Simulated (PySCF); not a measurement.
# What KT3 and PBE0 cost for C6H4FNO2

C6H4FNO2 (SMILES O=[N+]([O-])c1ccc(F)cc1) has 14 atoms, and is taken here as neutral and with spin multiplicity 1. An NMR calculation at the PBE0/pcSseg-2 level (416 basis functions) finished in 36 s in PySCF, on 2 threads of an AMD EPYC 9R45 (Zen 5). Every run below took under a minute.

Neighbour distances include: N–O 1.21 Å, C–F 1.33 Å, C–N 1.46 Å, C–C 1.38 Å. NMR calculations, run with PySCF 2.14.0 (with in-house routines). Settings: pcSseg-2 (416 functions); density fitting. Each run used 2 threads of an AMD EPYC 9R45 (Zen 5).
- KT3: 47 s; mean C shielding 51.8 ppm, mean H shielding 23.82 ppm, HOMO–LUMO gap 3.66 eV
- B97-2: 32 s; mean C shielding 45.4 ppm, mean H shielding 23.58 ppm, HOMO–LUMO gap 5.27 eV
- PBE0 (also field gradients): 36 s; mean C shielding 43.3 ppm, mean H shielding 23.39 ppm, HOMO–LUMO gap 5.58 eV
- ωB97X-D: 47 s; mean C shielding 41.8 ppm, mean H shielding 23.47 ppm, HOMO–LUMO gap 9.06 eV

On like hardware and at like settings, ωB97X-D took about as long as KT3. No ratio to KT3 is drawn for PBE0, since the runs differ in settings.

Times are wall-clock times, each measured once on a host shared with other jobs, which makes it rough. Results belong to these settings; their convergence is not shown here.
